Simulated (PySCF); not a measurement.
# C5H10OSi: results and run times by method

C5H10OSi (SMILES C=C(O[SiH3])C1CC1) has 17 atoms, and is taken here as neutral and with spin multiplicity 1. An NMR calculation at the PBE0/pcSseg-1 level (176 basis functions) took 30 s in PySCF, on 1 thread of an Arm Neoverse V1. Every run below took under a minute.

Neighbour distances include: Si–O 1.62 Å, C–O 1.35 Å, C–C 1.33 to 1.51 Å, Si–H 1.45 to 1.46 Å. NMR calculations, computed with PySCF 2.14.0 (with in-house routines). Settings: density fitting. Hardware for each run: 1 thread of an Arm Neoverse V1.

| Method | Basis | Mean C shielding (ppm) | Mean H shielding (ppm) | HOMO–LUMO gap (eV) | Wall time | Notes |
| --- | --- | --- | --- | --- | --- | --- |
| KT3 | IGLO-II (227 functions) | 135.0 | 29.51 | 5.03 | 23 s | continuum solvent, water |
| PBE0 | pcSseg-1 (176 functions) | 126.9 | 29.10 | 6.98 | 30 s | also field gradients and fields on a grid |

No cost ratio is given, since the runs differ in settings.

Times are wall-clock times, each measured once on a shared host, where other jobs can slow it. Results belong to these settings; their convergence is not shown here.
